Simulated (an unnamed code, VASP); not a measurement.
# Y2CdO4 at 2 levels of theory: results, times and hardware

The system is a crystal of composition Y2CdO4. A relaxation of cell and atoms at the r²SCAN+rVV10 level (7 atoms, 6×6×6 k mesh) finished in 75 s in the unnamed code, on 4 threads of an Arm Neoverse V1.

Starting cell: 7 atoms, space group I-4, edges of 6.435 Å, angles of 134.2°, 134.2° and 66.8°, 19.25 Å³ per atom. Relaxation of cell and atoms, computed with the unnamed code. Further output: fields on a grid. Settings: plane waves to 500 eV with PAW; a 6×6×6 k mesh; no spin polarisation. r²SCAN+rVV10 took 75 s on 4 threads of an Arm Neoverse V1. Result: relaxed volume 19.31 Å³/atom, gap 2.87 eV.

The cell is the same as at the start above. Single point with forces, stress and fields on a grid, computed with VASP 6.6.1. Settings: plane waves to 600 eV with PAW (Cd, O, Y_sv); a 6×6×6 k mesh; no spin polarisation; PBEsol. Result: gap 2.44 eV, pressure 0.2 GPa, largest force 0.081 eV/Å.

The r²SCAN+rVV10 run was launched with `dft run input.yaml --threads 4 --pin off --max-ram 4608MiB --backend cpu --events-out ev --progress --plain --runs-dir out`.

Each time is the wall time of a single run on a host shared with other jobs, which makes it rough. The unnamed code was a development build of December 2026, and later builds may differ in speed. Gaps are read on the k mesh, which can miss the band edges. Results belong to these settings; their convergence is not shown here.
